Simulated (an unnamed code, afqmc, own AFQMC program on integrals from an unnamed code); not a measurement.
# CH3ClFOSc at 9 levels of theory: results, times and hardware

CH3ClFOSc has 8 atoms, and is taken here as neutral and with spin multiplicity 1. A run at the CCSD(T)/def2-QZVPP level (424 basis functions) needed 15 s in the unnamed code, on one NVIDIA H100 GPU and 1 thread of an AMD EPYC 7R13 (Zen 3).

Neighbour distances include: Sc–Cl 2.31 Å, Sc–F 1.82 Å, Sc–O 1.83 Å, C–O 1.38 Å. Single points, computed with the unnamed code. Hardware for each run: one NVIDIA H100 GPU and 1 thread of an AMD EPYC 7R13 (Zen 3).

| Method | Basis | Energy (hartree) | Correlation energy (hartree) | Wall time | Notes |
| --- | --- | --- | --- | --- | --- |
| PBE | def2-TZVP (193 functions) | −1435.58617 | – | 3.4 s | unrestricted |
| r²SCAN | def2-TZVP (193 functions) | −1436.05891 | – | 5.5 s | unrestricted |
| HF | def2-SVP (106 functions) | −1433.01178 | – | 3.6 s | unrestricted |
| B3LYP | def2-TZVP (193 functions) | −1436.25849 | – | 5.5 s | unrestricted |
| PBE0 | def2-TZVP (193 functions) | −1435.65291 | – | 4.5 s | unrestricted |
| ωB97M-V | def2-TZVP (193 functions) | −1436.08202 | – | 8.5 s | unrestricted |
| B2PLYP | def2-TZVP (193 functions) | −1435.72321 | – | 4.8 s | 17 frozen orbitals; unrestricted |
| CCSD(T) | def2-TZVPP (241 functions) | −1434.52520 | −0.99419 | 3.7 s | 17 frozen orbitals |
| CCSD(T) | def2-QZVPP (424 functions) | −1434.63628 | −1.06875 | 15 s | 17 frozen orbitals |

No ratio to PBE/def2-TZVP is drawn for the higher levels, because of different settings or searches for a lower state.

The geometry is the same as above. Single point, run with afqmc (an in-house AFQMC program). Settings: def2-SVP (106 functions); 30 correlated electrons; integrals made beforehand; AFQMC/CISD (phaseless, with the CISD trial state; statistical error 0.28 millihartree) on one NVIDIA H100 GPU and 2 threads of an AMD EPYC 7R13 (Zen 3). Result: energy −1433.77485 hartree.

The CCSD(T)/def2-QZVPP run was launched with `dft run in.yaml --threads 1 --pin off --events-out ev --progress --plain --max-ram 24576MiB --backend cuda --devices 0, --max-vram 18GiB`.

Times are wall-clock times, each measured once on a host shared with other jobs, which makes it rough. Other jobs may have used the GPU too. The unnamed code was a development build of December 2026, and later builds may differ in speed. Unless noted, its times include a search for a lower state from other starts. The results hold for the settings shown, and need not be converged.
